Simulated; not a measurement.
How long does r²SCAN take for Li2AgF3?

The system is a crystal of composition Li2AgF3. A relaxation of cell and atoms at the r²SCAN+rVV10 level (6 atoms, 10×10×10 k mesh) needed 3.0 min, on 2 threads of an Intel Xeon at 2.5 GHz (Skylake/Cascade Lake). Every run below took under ten minutes.

Starting cell: 6 atoms, space group Immm, edges of 5.490 Å, angles of 149.4°, 129.4° and 60.3°, 10.76 Å³ per atom. Relaxation of cell and atoms, run with an electronic-structure code. Settings: plane waves to 500 eV with PAW; a 10×10×10 k mesh; no spin polarisation. r²SCAN+rVV10 took 3.0 min on 2 threads of an Intel Xeon at 2.5 GHz (Skylake/Cascade Lake). Result: relaxed volume 10.62 Å³/atom, gap 2.09 eV.

Starting cell: 6 atoms, space group P1, edges of 5.513, 5.456 and 5.407 Å, angles of 148.7°, 129.2° and 60.7°, 10.83 Å³ per atom. Relaxation of cell and atoms, computed with an electronic-structure code. Settings: plane waves to 420 eV with PAW; an 8×8×8 k mesh; no spin polarisation. PBEsol took 7.7 min on 2 threads of an Intel Xeon at 2.5 GHz (Skylake/Cascade Lake). Result: relaxed volume 10.61 Å³/atom, gap 1.60 eV.

The r²SCAN+rVV10 run was launched with:
    dft run input.yaml --threads 2 --pin off --max-ram 2211MiB --backend cpu --events-out ev --progress --plain --runs-dir out

Times are wall-clock times, each measured once on a shared host, where other jobs can slow it. The program was a development build of December 2026, and later builds may differ in speed. Gaps are read on the k mesh, which can miss the band edges. The results hold for the settings shown, and need not be converged.
